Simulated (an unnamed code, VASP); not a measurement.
# Al3As: PBE and r²SCAN

The system is a crystal of composition Al3As. A relaxation of cell and atoms at the r²SCAN level (4 atoms, 4×4×4 k mesh) needed 14 s in the unnamed code, on 1 thread of an Intel Xeon Platinum 8488C (Sapphire Rapids).

Starting cell: 4 atoms, space group Fm-3m, edges of 4.740 Å, angles of 60°, 18.82 Å³ per atom. Relaxation of cell and atoms, computed with the unnamed code. Settings: plane waves to 500 eV with PAW; a 4×4×4 k mesh; no spin polarisation. r²SCAN took 14 s on 1 thread of an Intel Xeon Platinum 8488C (Sapphire Rapids). Result: relaxed volume 17.43 Å³/atom, no gap.

Another cell: 4 atoms, space group Fm-3m, edges of 4.653 Å, angles of 60°, 17.81 Å³ per atom. Single point with fields on a grid, computed with VASP 6.6.1. Settings: plane waves to 500 eV with PAW (Al, As); a 12×12×12 k mesh; no spin polarisation; PBE. Result: no gap, pressure 0.0 GPa.

The r²SCAN run was launched with `dft run input.yaml --threads 1 --pin off --max-ram 2560MiB --backend cpu --events-out ev --progress --plain --runs-dir out`.

Each time is the wall time of a single run on a host shared with other jobs, which makes it rough. The times of the unnamed code are those of a development build of December 2026. The results hold for the settings shown, and need not be converged.
